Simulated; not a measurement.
# Ga48AlP48 at 2 levels of theory: results, times and hardware

The system is a slab of composition Ga48AlP48. A run at the HSE06 level (97 atoms, 1×1×1 k mesh) needed 4.1 min, on one NVIDIA GB300 GPU and 8 threads of an Arm Neoverse V2. Every run below took under five minutes.

Cell: 97 atoms, edges of 11.537, 10.877 and 26.460 Å, angles of 90°. Single point with forces, populations and analysis of states, computed with an electronic-structure code. Settings: plane waves to 420 eV with PAW; a 1×1×1 k mesh; spin-polarised. HSE06 took 4.1 min on one NVIDIA GB300 GPU and 8 threads of an Arm Neoverse V2. Result: largest force 0.225 eV/Å.

At one k point in this cell, the results of HSE06 may be off.

Starting cell: 97 atoms, edges of 11.537, 10.877 and 26.460 Å, angles of 90°. Its atoms' positions may differ from those above. Relaxation of the atoms, computed with an electronic-structure code. Further output: populations. Settings: plane waves to 420 eV with PAW; a 2×2×1 k mesh; spin-polarised. PBEsol took 2.0 min on one NVIDIA GB300 GPU and 8 threads of an Arm Neoverse V2. Result: gap 0.19 eV, net moment 1.00 μB.

The HSE06 run was launched with `dft run in.yaml --threads 8 --pin off --max-ram 118750MiB --runs-dir r --events-out ev --progress --plain --backend cuda --devices 0,`.

Times are wall-clock times, each measured once on a host shared with other jobs, which makes it rough. Other jobs may have used the GPU too. The times of the program are those of a development build of December 2026. With spin, its times can include a search for a lower state. Gaps lie between the cell's highest filled and lowest empty level on the k mesh. Results belong to these settings; their convergence is not shown here.
